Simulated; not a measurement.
# How long does PBE0 take for SiHSF?

SiHSF (SMILES F[SiH]=S) has 4 atoms, and is taken here as neutral and with spin multiplicity 3, which need not be its ground state. A run at the PBE0/def2-TZVPD level (138 basis functions) needed 16 s, on 2 threads of an Arm Neoverse V2. Every run below took under a minute.

Neighbour distances: Si–S 1.92 Å, Si–F 1.58 Å, Si–H 1.47 Å. Single point, computed with an electronic-structure code. Settings: def2-TZVPD (138 functions); unrestricted. PBE0 took 16 s on 2 threads of an Arm Neoverse V2. Result: energy −787.77607 hartree.

Another geometry was used too. Neighbour distances: Si–S 1.97 Å, Si–F 1.60 Å, Si–H 1.44 Å. Single point, run with an electronic-structure code. Settings: def2-SVP (55 functions); unrestricted; no search from other starts. r²SCAN-D4 took 2.0 s on 2 threads of an Arm Neoverse V2. Result: energy −787.66911 hartree.

The PBE0/def2-TZVPD run was launched with `dft run input.yaml --threads 2 --pin off --max-ram 4350MiB --events-out events.jsonl --progress --plain --runs-dir runs`.

Each time is the wall time of a single run on a host shared with other jobs, which makes it rough. The times of the program are those of a development build of December 2026. Unless noted, its times include a search for a lower state from other starts. The results hold for the settings shown, and need not be converged.
